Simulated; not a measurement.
# Timings for C3H6CuNS: PBE, CCSD(T) and more

C3H6CuNS has 12 atoms, and is taken here as neutral and with spin multiplicity 1. A run at the CCSD(T)/def2-SVP level (135 basis functions) finished in 22 s, on 4 threads of an Arm Neoverse V1, building on an earlier run.

Neighbour distances include: Cu–S 2.14 Å, Cu–C 1.80 Å, C–S 1.84 Å, C–N 1.18 to 1.41 Å. Single points, run with an electronic-structure code. Settings: no search from other starts; started from an earlier run. Hardware for each run: 4 threads of an Arm Neoverse V1.

| Method | Basis | Energy (hartree) | Correlation energy (hartree) | HOMO–LUMO gap (eV) | Dipole (D) | Wall time | Notes |
| --- | --- | --- | --- | --- | --- | --- | --- |
| PBE-D4 | def2-TZVP (242 functions) | −2210.87730 | – | 2.18 | 8.19 | 3.7 s | also forces |
| r²SCAN-D4 | def2-TZVP (242 functions) | −2211.36229 | – | 2.52 | – | 6.5 s |  |
| BHLYP-D4 | def2-TZVP (242 functions) | −2211.32164 | – | 5.84 | – | 6.0 s |  |
| PBE0-D4 | def2-TZVP (242 functions) | −2210.90702 | – | 3.99 | – | 5.5 s |  |
| ωB97M-V | def2-TZVP (242 functions) | −2211.30118 | – | 8.10 | – | 14 s |  |
| MP2 | def2-TZVP (242 functions) | −2209.40519 | −1.32242 | – | – | 4.7 s | 18 frozen orbitals |
| CCSD(T) | def2-SVP (135 functions) | −2208.61019 | −1.08792 | – | – | 22 s | 18 frozen orbitals |

No ratio to PBE-D4/def2-TZVP is drawn for the higher levels, since the runs differ in settings.

The CCSD(T)/def2-SVP run was launched with `dft run in.yaml --threads 4 --pin off --events-out ev --progress --plain --max-ram 4787MiB`.

Each time is the wall time of a single run on a host shared with other jobs, which makes it rough. The times of the program are those of a development build of December 2026. Results belong to these settings; their convergence is not shown here.
